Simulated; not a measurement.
# GaBN: results and run times by method

GaBN has 3 atoms, and is taken here with a charge of +1 and with spin multiplicity 1. A run at the CCSDT(Q)/cc-pVDZ level (55 basis functions) finished in 20 s, on 1 thread of an AMD EPYC 9R45 (Zen 5).

Neighbour distances: Ga–N 1.88 Å, B–N 1.26 Å. Single points, computed with an electronic-structure code. Each run used 1 thread of an AMD EPYC 9R45 (Zen 5).

| Method | Basis | Energy (hartree) | Correlation energy (hartree) | Wall time | Notes |
| --- | --- | --- | --- | --- | --- |
| PBE | cc-pVDZ (55 functions) | −2003.64924 | – | 2.5 s | unrestricted |
| r²SCAN | cc-pVDZ (55 functions) | −2003.98124 | – | 6.0 s | unrestricted |
| HF | cc-pVDZ (55 functions) | −2002.03057 | – | 1.2 s | unrestricted |
| B3LYP | cc-pVDZ (55 functions) | −2004.08953 | – | 2.0 s | unrestricted |
| PBE0 | cc-pVDZ (55 functions) | −2003.68452 | – | 2.0 s | unrestricted |
| ωB97M-V | cc-pVDZ (55 functions) | −2003.90925 | – | 7.0 s | unrestricted |
| B2PLYP | cc-pVDZ (55 functions) | −2003.55107 | – | 3.5 s | 16 frozen orbitals; unrestricted |
| MP2 | cc-pVDZ (55 functions) | −2002.27473 | −0.33960 | 1.1 s | no frozen orbitals |
| RPA@PBE | cc-pVDZ (55 functions) | −2002.38602 | −0.42051 | 3.4 s | 16 frozen orbitals; unrestricted |
| BCCD(T) | 6-31G (47 functions) | −2001.89922 | −0.17973 | 1.8 s | 16 frozen orbitals; unrestricted; no search from other starts; also forces |
| CCSDT(Q) | cc-pVDZ (55 functions) | −2002.28953 | −0.25895 | 20 s | 16 frozen orbitals; unrestricted |

No ratio to PBE/cc-pVDZ is drawn for the higher levels, because of different settings or searches for a lower state. ⟨S²⟩ of the unrestricted determinant reaches 1.06, against 0.00 for a pure spin state. The T1 diagnostic reaches 0.060, so coupled cluster is less dependable here than usual.

The CCSDT(Q)/cc-pVDZ run was launched with `dft run in.yaml --threads 1 --pin off --events-out ev --progress --plain --max-ram 2393MiB`.

Each time is the wall time of a single run on a host shared with other jobs, which makes it rough. The times of the program are those of a development build of December 2026. Unless noted, its times include a search for a lower state from other starts. Results belong to these settings; their convergence is not shown here.
